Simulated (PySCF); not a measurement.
# C5H8O: results and run times by method

C5H8O (SMILES C=CCCC=O) has 14 atoms, and is taken here as neutral and with spin multiplicity 1. A run at the PBE0/def2-SVP level (124 basis functions) needed 3.5 min in PySCF, on 1 thread of an Intel Xeon at 2.5 GHz (Skylake/Cascade Lake). Every run below took under five minutes.

Neighbour distances: C–O 1.20 Å, C–C 1.32 to 1.54 Å, C–H 1.08 to 1.11 Å. Single points with forces, run with PySCF 2.14.0. Each run used 1 thread of an Intel Xeon at 2.5 GHz (Skylake/Cascade Lake).
- BLYP (3-21G, 70 functions): 64 s; energy −268.91766 hartree, HOMO–LUMO gap 3.88 eV, dipole 2.21 D
- HF (def2-SVP, 124 functions): 56 s; energy −268.62543 hartree, HOMO–LUMO gap 14.11 eV, dipole 3.08 D
- B3LYP (6-31G*, 106 functions; Cartesian functions): 1.9 min; energy −270.53011 hartree, HOMO–LUMO gap 6.16 eV, dipole 2.58 D
- PBE0 (def2-SVP, 124 functions): 3.5 min; energy −270.01154 hartree, HOMO–LUMO gap 6.64 eV, dipole 2.58 D

No ratio to BLYP/3-21G is drawn for B3LYP/6-31G* or PBE0/def2-SVP, since the runs differ in settings.

The PBE0/def2-SVP run was launched with `OMP_NUM_THREADS=1 python calc.py`.

Times are wall-clock times, each measured once on a host shared with other jobs, which makes it rough. The results hold for the settings shown, and need not be converged.
